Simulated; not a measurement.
How long does r²SCAN take for B2SiH4OF?

B2SiH4OF (SMILES [BH]OB[SiH2]F) has 9 atoms, and is taken here as neutral and with spin multiplicity 2. A run at the r²SCAN-D4/def2-SVP level (94 basis functions) finished in 3.3 s, on 2 threads of an Arm Neoverse V2.

Neighbour distances include: Si–F 1.64 Å, B–Si 1.95 Å, B–O 1.24 to 1.34 Å, Si–H 1.47 Å. Single points, computed with an electronic-structure code. Settings: unrestricted. Hardware for each run: 2 threads of an Arm Neoverse V2.

Method     Basis                    Energy (hartree)  Wall time  Notes
r²SCAN-D4  def2-SVP (94 functions)  −516.27912        3.3 s      no search from other starts
HF         STO-3G (33 functions)    −508.56511        0.18 s

No cost ratio is given, since the runs differ in settings.

The r²SCAN-D4/def2-SVP run was launched with:
    dft run input.yaml --threads 2 --pin off --max-ram 4350MiB --events-out events.jsonl --progress --plain --runs-dir runs

Times are wall-clock times, each measured once on a host shared with other jobs, which makes it rough. The times of the program are those of a development build of December 2026. Unless noted, its times include a search for a lower state from other starts. The results hold for the settings shown, and need not be converged.
